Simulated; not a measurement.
# The cost of calculations on C3H7N3Si

C3H7N3Si (SMILES Nn1ccnc1[SiH3]) has 14 atoms, and is taken here as neutral and with spin multiplicity 1. A run at the CCSD(T)/def2-SVP level (137 basis functions) finished in 21 s, on 2 threads of an Intel Xeon 6975P-C (Granite Rapids).

Neighbour distances include: Si–C 1.87 Å, N–N 1.38 Å, C–N 1.32 to 1.37 Å, C–C 1.38 Å. Single points, computed with an electronic-structure code. Each one ran with 2 threads of an Intel Xeon 6975P-C (Granite Rapids).

| Method | Basis | Energy (hartree) | Correlation energy (hartree) | Wall time | Notes |
| --- | --- | --- | --- | --- | --- |
| MP2 | def2-TZVPP (326 functions) | −571.23798 | −1.21460 | 13 s | 11 frozen orbitals |
| CCSD(T) | def2-SVP (137 functions) | −570.68057 | −1.07630 | 21 s | 11 frozen orbitals |

No ratio is drawn from the two times, since the runs differ in settings.

Another geometry was used too. Neighbour distances include: Si–C 1.87 Å, N–N 1.39 Å, C–N 1.32 to 1.36 Å, C–C 1.37 Å. Single point, computed with an electronic-structure code. Settings: def2-SVP (137 functions); no search from other starts. r²SCAN-D4 took 2.4 s on 2 threads of an Intel Xeon 6975P-C (Granite Rapids). Result: energy −571.74891 hartree, HOMO–LUMO gap 5.15 eV.

The CCSD(T)/def2-SVP run was launched with `dft run input.yaml --threads 2 --pin off --max-ram 5220MiB --events-out events.jsonl --progress --plain --runs-dir runs`.

Times are wall-clock times, each measured once on a host shared with other jobs, which makes it rough. The times of the program are those of a development build of December 2026. Unless noted, its times include a search for a lower state from other starts. Results belong to these settings; their convergence is not shown here.
